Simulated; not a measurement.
# What PBE and r²SCAN cost for TiGeSb

The system is a crystal of composition TiGeSb. A relaxation of cell and atoms at the r²SCAN level (6 atoms, 9×9×4 k mesh) took 99 s, on 2 threads of an Arm Neoverse V1. Every run below took under ten minutes.

Starting cell: 6 atoms, space group P4/nmm, edges of 3.702, 3.702 and 8.214 Å, angles of 90°, 18.76 Å³ per atom. Relaxations of cell and atoms, computed with an electronic-structure code. Settings: no spin polarisation.
- PBE (plane waves to 420 eV with PAW (an earlier set); 9×9×4 mesh): 45 s on 2 threads of an Arm Neoverse V1; relaxed volume 19.14 Å³/atom, no gap
- PBEsol (plane waves to 420 eV with PAW (an earlier set); 9×9×4 mesh): 51 s on 2 threads of an Arm Neoverse V1; relaxed volume 18.34 Å³/atom, no gap
- r²SCAN (plane waves to 500 eV with PAW (an earlier set); 9×9×4 mesh): 99 s on 2 threads of an Arm Neoverse V1; relaxed volume 18.83 Å³/atom, no gap
- r²SCAN (plane waves to 500 eV with PAW; 10×10×6 mesh; also fields on a grid): 7.3 min on 1 thread of an Arm Neoverse V1; relaxed volume 18.81 Å³/atom, no gap

No ratio to PBE is drawn for r²SCAN (9×9×4 mesh) or r²SCAN (10×10×6 mesh), since the runs differ in hardware or settings.

The r²SCAN (9×9×4 mesh) run was launched with `dft run input.yaml --threads 2 --pin off --max-ram 5632MiB --backend cpu --events-out ev --progress --plain --runs-dir out`.

Times are wall-clock times, each measured once on a host shared with other jobs, which makes it rough. The program was a development build of December 2026, and later builds may differ in speed. Results belong to these settings; their convergence is not shown here.
